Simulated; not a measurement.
Bi3Se4: results and run times by method

The system is a crystal of composition Bi3Se4. A run at the r²SCAN level (7 atoms, 13×13×13 k mesh) finished in 5.2 min, on 1 thread of an Intel Xeon Platinum 8488C (Sapphire Rapids). Every run below took under ten minutes.

Starting cell: 7 atoms, space group R-3m, edges of 13.685 Å, angles of 17.7°, 29.67 Å³ per atom. Relaxations of cell and atoms, run with an electronic-structure code. Settings: plane waves to 420 eV with PAW; a 6×6×6 k mesh; no spin polarisation.

Method  Relaxed volume (Å³/atom)  Gap (eV)  Wall time  Hardware
PBE     32.00                     none      58 s       4 threads, AMD EPYC 7R43 (Zen 3)
PBEsol  28.67                     none      2.6 min    1 thread, Arm Neoverse V2

No cost ratio is given, since the runs differ in hardware and settings.

Cell: 7 atoms, space group R-3m, edges of 13.685 Å, angles of 17.7°, 29.67 Å³ per atom. Single point with forces, stress, populations, fields on a grid and field gradients, computed with an electronic-structure code. Settings: plane waves to 500 eV with PAW; a 13×13×13 k mesh; no spin polarisation. r²SCAN took 5.2 min on 1 thread of an Intel Xeon Platinum 8488C (Sapphire Rapids). Result: no gap, pressure 0.5 GPa, largest force 0.195 eV/Å.

The r²SCAN run was launched with:
    dft run input.yaml --threads 1 --pin off --max-ram 3072MiB --backend cpu --events-out ev --progress --plain --runs-dir out

Times are wall-clock times, each measured once on a host shared with other jobs, which makes it rough. The program was a development build of December 2026, and later builds may differ in speed. Results belong to these settings; their convergence is not shown here.
